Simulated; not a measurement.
# The cost of calculations on W2F4

W2F4 has 6 atoms, and is taken here as neutral and with spin multiplicity 1. A run at the CCSD(T)/def2-SVP level (120 basis functions) took 49 s, on 4 threads of an Arm Neoverse V1, building on an earlier run. Every run below took under a minute.

Neighbour distances: W–W 2.20 Å, W–F 1.87 to 2.20 Å. Single points, computed with an electronic-structure code. Settings: no search from other starts; core potential; started from an earlier run. Hardware for each run: 4 threads of an Arm Neoverse V1.

| Method | Basis | Energy (hartree) | Correlation energy (hartree) | HOMO–LUMO gap (eV) | Dipole (D) | Wall time | Notes |
| --- | --- | --- | --- | --- | --- | --- | --- |
| PBE-D4 | def2-TZVP (204 functions) | −533.60944 | – | 1.01 | 2.11 | 2.8 s | also forces |
| r²SCAN-D4 | def2-TZVP (204 functions) | −533.78572 | – | 1.24 | – | 5.5 s |  |
| CAM-B3LYP-D4 | def2-TZVP (204 functions) | −533.65727 | – | 4.91 | – | 5.5 s |  |
| PBE0-D4 | def2-TZVP (204 functions) | −533.45472 | – | 2.73 | – | 3.7 s |  |
| r²SCANh-D4 | def2-TZVP (204 functions) | −533.70068 | – | 1.91 | – | 6.5 s |  |
| B2PLYP | def2-TZVP (204 functions) | −533.40605 | – | – | – | 7.0 s | 4 frozen orbitals |
| MP2 | def2-TZVP (204 functions) | −532.58392 | −1.83630 | – | – | 6.5 s | 4 frozen orbitals |
| CCSD(T) | def2-SVP (120 functions) | −531.67897 | −1.46844 | – | – | 49 s | 4 frozen orbitals |

No ratio to PBE-D4/def2-TZVP is drawn for the higher levels, since the runs differ in settings. The T1 diagnostic reaches 0.078, so coupled cluster is less dependable here than usual.

The CCSD(T)/def2-SVP run was launched with `dft run in.yaml --threads 4 --pin off --events-out ev --progress --plain --max-ram 4787MiB`.

Times are wall-clock times, each measured once on a host shared with other jobs, which makes it rough. The times of the program are those of a development build of December 2026. The results hold for the settings shown, and need not be converged.
